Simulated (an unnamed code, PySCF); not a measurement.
C5H5N at 13 levels of theory: results, times and hardware

C5H5N (SMILES C#CC(=C)N=C) has 11 atoms, and is taken here as neutral and with spin multiplicity 1. A run at the CCSD(T)/def2-TZVPP level (256 basis functions) finished in 2.0 min in the unnamed code, on 4 threads of an Arm Neoverse V2.

Neighbour distances: C–N 1.27 to 1.41 Å, C–C 1.20 to 1.43 Å, C–H 1.06 to 1.09 Å. Single points, run with the unnamed code. Hardware for each run: 4 threads of an Arm Neoverse V2.

Method     Basis                       Energy (hartree)  Correlation energy (hartree)  HOMO–LUMO gap (eV)  Dipole (D)  Wall time  Notes
BLYP-D4    def2-TZVPP (256 functions)  −248.19956        –                             3.66                –           1.6 s
revPBE-D4  def2-TZVPP (256 functions)  −248.22794        –                             3.70                –           1.6 s
B97M-V     def2-TZVPP (256 functions)  −248.26460        –                             4.06                –           6.5 s
r²SCAN-D4  def2-TZVPP (256 functions)  −248.11710        –                             4.00                1.27        3.7 s      also forces
HSE06-D4   def2-TZVPP (256 functions)  −247.95228        –                             4.86                –           2.2 s
LC-ωPBE    def2-TZVPP (256 functions)  −248.07045        –                             10.38               –           2.0 s
PBE0-D4    def2-TZVPP (256 functions)  −247.96643        –                             5.63                –           2.0 s
PBE-QIDH   def2-TZVPP (256 functions)  −247.91452        –                             –                   –           5.0 s      6 frozen orbitals
MP2        def2-QZVPP (492 functions)  −247.72511        −1.03584                      –                   –           20 s       6 frozen orbitals
RPA@PBE    def2-TZVPP (256 functions)  −248.17268        −1.55235                      –                   –           4.0 s      6 frozen orbitals
CCSD(T)    def2-TZVPP (256 functions)  −247.73086        −1.05210                      –                   –           2.0 min    6 frozen orbitals

With matching settings and hardware, PBE-QIDH/def2-TZVPP took about 3.0 times as long as BLYP-D4/def2-TZVPP, RPA@PBE/def2-TZVPP about 2.4 times and CCSD(T)/def2-TZVPP about 74 times. No ratio to BLYP-D4/def2-TZVPP is drawn for r²SCAN-D4/def2-TZVPP or MP2/def2-QZVPP, since the runs differ in settings.

Another geometry was used too. Neighbour distances: C–N 1.26 to 1.39 Å, C–C 1.20 to 1.43 Å, C–H 1.05 to 1.09 Å. NMR calculations with field gradients, computed with PySCF 2.14.0 (with in-house routines). Settings: density fitting. Hardware for each run: 1 thread of an Intel Xeon Platinum 8488C (Sapphire Rapids).

Method  Basis                       Mean C shielding (ppm)  Mean H shielding (ppm)  HOMO–LUMO gap (eV)  Notes
BLYP    def2-TZVPP (256 functions)  63.0                    25.67                   3.62                also a triplet excitation
PBE0    pcSseg-1 (127 functions)    64.6                    25.49                   5.64

The CCSD(T)/def2-TZVPP run was launched with:
    dft run in.yaml --threads 4 --pin off --events-out ev --progress --plain --max-ram 10444MiB

Each time is the wall time of a single run on a shared host, where other jobs can slow it. The times of the unnamed code are those of a development build of December 2026. Unless noted, its times include a search for a lower state from other starts. Results belong to these settings; their convergence is not shown here.
